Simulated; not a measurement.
# C2H4SSi at 6 levels of theory: results, times and hardware

C2H4SSi has 8 atoms, and is taken here as neutral and with spin multiplicity 1. A run at the CCSD(T)/def2-TZVPP level (202 basis functions) took 63 s, on 2 threads of an Arm Neoverse V1. Every run below took under five minutes.

Neighbour distances include: Si–S 2.61 Å, C–S 1.73 to 1.81 Å, Si–C 1.76 to 1.91 Å, Si–H 1.49 Å. Single points, run with an electronic-structure code. Settings: def2-TZVPP (202 functions). Each one ran with 2 threads of an Arm Neoverse V1.

| Method | Energy (hartree) | Correlation energy (hartree) | HOMO–LUMO gap (eV) | Wall time | Notes |
| --- | --- | --- | --- | --- | --- |
| PBE-D4 | −765.86708 | – | – | 2.6 s |  |
| r²SCAN-D4 | −766.18020 | – | – | 4.9 s |  |
| B3LYP-D4 | −766.32750 | – | – | 3.2 s |  |
| PBE0-D4 | −765.92761 | – | 3.63 | 3.6 s |  |
| ωB97M-V | −766.19348 | – | – | 11 s |  |
| CCSD(T) | −765.18237 | −0.70464 | – | 63 s | 12 frozen orbitals |

At the same numerical settings on the same kind of machine, r²SCAN-D4 took about 1.9 times as long as PBE-D4, ωB97M-V about 4.0 times and CCSD(T) about 24 times.

The CCSD(T) run was launched with `dft run in.yaml --threads 2 --pin off --events-out ev --progress --plain --max-ram 4352MiB`.

Each time is the wall time of a single run on a shared host, where other jobs can slow it. The program was a development build of December 2026, and later builds may differ in speed. Unless noted, its times include a search for a lower state from other starts. Results belong to these settings; their convergence is not shown here.
